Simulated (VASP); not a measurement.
# La2Te2: results and run times by method

The system is a slab of composition La2Te2. A run at the r²SCAN level (4 atoms, 4×4×1 k mesh) needed 24 min in VASP, with 1 MPI rank on an Intel Xeon.

Cell: 4 atoms, edges of 4.551, 4.551 and 18.218 Å, angles of 90°. Single point with forces, stress and fields on a grid, computed with VASP 6.6.1. Settings: plane waves to 400 eV with PAW (La, Te); a 4×4×1 k mesh; no spin polarisation. PBEsol-D4 took 66 s with 1 MPI rank on an Intel Xeon Platinum 8481C (Sapphire Rapids). Result: no gap, largest force 1.030 eV/Å.

The forces show that the atoms are well away from equilibrium.

Another structure of this composition: 4 atoms, edges of 3.936, 3.936 and 35.608 Å, angles of 90°. Single point with forces and stress, run with VASP 6.6.1. Settings: plane waves to 440 eV with PAW (La, Te); a 4×4×1 k mesh; no spin polarisation. r²SCAN took 24 min with 1 MPI rank on an Intel Xeon. Result: no gap, largest force 0.546 eV/Å.

The forces show that the atoms are well away from equilibrium. The time of r²SCAN includes a first step with PBE, which took 4.0 min.

Each step of the r²SCAN run was launched with `mpirun -np 1 vasp_std > vasp.out`.

Times are wall-clock times, each measured once on a host shared with other jobs, which makes it rough. The results hold for the settings shown, and need not be converged.
